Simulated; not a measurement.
# How long does CCSD(T) take for CH2ClFMg?

CH2ClFMg has 6 atoms, and is taken here as neutral and with spin multiplicity 1. A run at the CCSD(T)/def2-TZVPP level (164 basis functions) finished in 52 s, on 2 threads of an Arm Neoverse V2.

Neighbour distances: C–Cl 1.77 Å, C–F 1.36 Å, C–H 1.09 Å. No bond of normal length joins CH2ClF and Mg, which come within 3.73 Å. Single points, run with an electronic-structure code. Settings: def2-TZVPP (164 functions). Each run used 2 threads of an Arm Neoverse V2.
- PBE-D4: 1.6 s; energy −799.03107 hartree
- r²SCAN-D4: 3.7 s; energy −799.35530 hartree
- B3LYP-D4: 2.5 s; energy −799.53236 hartree
- PBE0-D4: 2.4 s; energy −799.08809 hartree, HOMO–LUMO gap 4.62 eV
- ωB97M-V: 8.0 s; energy −799.40913 hartree
- CCSD(T) (8 frozen orbitals): 52 s; energy −798.50234 hartree, correlation energy −0.86467 hartree

On like hardware and at like settings, r²SCAN-D4 took about 2.4 times as long as PBE-D4, ωB97M-V about 5.2 times and CCSD(T) about 34 times.

The CCSD(T) run was launched with `dft run in.yaml --threads 2 --pin off --events-out ev --progress --plain --max-ram 4352MiB`.

Times are wall-clock times, each measured once on a host shared with other jobs, which makes it rough. The program was a development build of December 2026, and later builds may differ in speed. Unless noted, its times include a search for a lower state from other starts. Results belong to these settings; their convergence is not shown here.
